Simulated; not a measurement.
# C2H8N2W: results and run times by method

C2H8N2W has 13 atoms, and is taken here as neutral and with spin multiplicity 1. A run at the CCSD(T)/def2-SVP level (128 basis functions) finished in 18 s, on 2 threads of an Intel Xeon 6975P-C (Granite Rapids). Every run below took under a minute.

Neighbour distances: W–N 1.78 to 2.24 Å, W–C 1.78 to 2.14 Å, N–H 1.02 Å, C–H 1.10 to 1.11 Å. Single points, computed with an electronic-structure code. Settings: core potential. Each run used 2 threads of an Intel Xeon 6975P-C (Granite Rapids).

| Method | Basis | Energy (hartree) | Correlation energy (hartree) | Wall time | Notes |
| --- | --- | --- | --- | --- | --- |
| MP2 | def2-TZVPP (292 functions) | −257.01574 | −1.32818 | 8.7 s | 4 frozen orbitals |
| CCSD(T) | def2-SVP (128 functions) | −256.51608 | −1.07721 | 18 s | 4 frozen orbitals |

No ratio is drawn from the two times, since the runs differ in settings.

The CCSD(T)/def2-SVP run was launched with `dft run input.yaml --threads 2 --pin off --max-ram 6090MiB --events-out events.jsonl --progress --plain --runs-dir runs`.

Times are wall-clock times, each measured once on a host shared with other jobs, which makes it rough. The program was a development build of December 2026, and later builds may differ in speed. Unless noted, its times include a search for a lower state from other starts. The results hold for the settings shown, and need not be converged.
